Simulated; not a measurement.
# C4H5Cl: results and run times by method

C4H5Cl (SMILES ClC1=CCC1) has 10 atoms, and is taken here as neutral and with spin multiplicity 1. A run at the CCSD(T)/def2-TZVPP level (236 basis functions) finished in 1.7 min, on 4 threads of an Arm Neoverse V1.

Neighbour distances: C–Cl 1.71 Å, C–C 1.33 to 1.56 Å, C–H 1.08 to 1.09 Å. Single points, run with an electronic-structure code. Hardware for each run: 4 threads of an Arm Neoverse V1.

| Method | Basis | Energy (hartree) | Correlation energy (hartree) | HOMO–LUMO gap (eV) | Dipole (D) | Wall time | Notes |
| --- | --- | --- | --- | --- | --- | --- | --- |
| BLYP-D4 | def2-TZVPP (236 functions) | −615.58735 | – | 5.05 | – | 2.1 s |  |
| revPBE-D4 | def2-TZVPP (236 functions) | −615.55181 | – | 5.10 | – | 2.0 s |  |
| B97M-V | def2-TZVPP (236 functions) | −615.53847 | – | 5.61 | – | 8.0 s |  |
| r²SCAN-D4 | def2-TZVPP (236 functions) | −615.52525 | – | 5.49 | 1.65 | 4.6 s | also forces |
| HSE06-D4 | def2-TZVPP (236 functions) | −615.30037 | – | 6.43 | – | 3.1 s |  |
| LC-ωPBE | def2-TZVPP (236 functions) | −615.41878 | – | 12.17 | – | 2.4 s |  |
| PBE0-D4 | def2-TZVPP (236 functions) | −615.31776 | – | 7.21 | – | 2.5 s |  |
| PBE-QIDH | def2-TZVPP (236 functions) | −615.20142 | – | – | – | 5.0 s | 9 frozen orbitals |
| MP2 | def2-QZVPP (448 functions) | −614.81264 | −0.90164 | – | – | 20 s | 9 frozen orbitals |
| RPA@PBE | def2-TZVPP (236 functions) | −615.21163 | −1.36980 | – | – | 4.4 s | 9 frozen orbitals |
| CCSD(T) | def2-TZVPP (236 functions) | −614.81472 | −0.92317 | – | – | 1.7 min | 9 frozen orbitals |

With matching settings and hardware, PBE-QIDH/def2-TZVPP took about 2.4 times as long as BLYP-D4/def2-TZVPP, RPA@PBE/def2-TZVPP about 2.1 times and CCSD(T)/def2-TZVPP about 50 times. No ratio to BLYP-D4/def2-TZVPP is drawn for r²SCAN-D4/def2-TZVPP or MP2/def2-QZVPP, since the runs differ in settings.

The CCSD(T)/def2-TZVPP run was launched with `dft run in.yaml --threads 4 --pin off --events-out ev --progress --plain --max-ram 10444MiB`.

Each time is the wall time of a single run on a host shared with other jobs, which makes it rough. The program was a development build of December 2026, and later builds may differ in speed. Unless noted, its times include a search for a lower state from other starts. Results belong to these settings; their convergence is not shown here.
